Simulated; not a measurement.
# The cost of calculations on CH3BSSi

CH3BSSi has 7 atoms, and is taken here as neutral and with spin multiplicity 1. A run at the CCSD(T)/def2-TZVPP level (188 basis functions) took 23 s, on 2 threads of an Intel Xeon Platinum 8488C (Sapphire Rapids).

Neighbour distances include: B–S 1.82 Å, Si–C 1.81 Å, B–Si 1.92 Å, B–C 1.43 Å. Single points, run with an electronic-structure code. Settings: def2-TZVPP (188 functions). Hardware for each run: 2 threads of an Intel Xeon Platinum 8488C (Sapphire Rapids).
- PBE-D4: 1.6 s; energy −751.97867 hartree
- r²SCAN-D4: 2.5 s; energy −752.28537 hartree
- B3LYP-D4: 1.9 s; energy −752.43002 hartree
- PBE0-D4: 2.0 s; energy −752.03973 hartree, HOMO–LUMO gap 4.52 eV
- ωB97M-V: 6.0 s; energy −752.30426 hartree
- CCSD(T) (12 frozen orbitals): 23 s; energy −751.29571 hartree, correlation energy −0.61976 hartree

With matching settings and hardware, r²SCAN-D4 took about 1.6 times as long as PBE-D4, ωB97M-V about 3.9 times and CCSD(T) about 15 times.

The CCSD(T) run was launched with `dft run in.yaml --threads 2 --pin off --events-out ev --progress --plain --max-ram 4352MiB`.

Times are wall-clock times, each measured once on a host shared with other jobs, which makes it rough. The times of the program are those of a development build of December 2026. Unless noted, its times include a search for a lower state from other starts. Results belong to these settings; their convergence is not shown here.
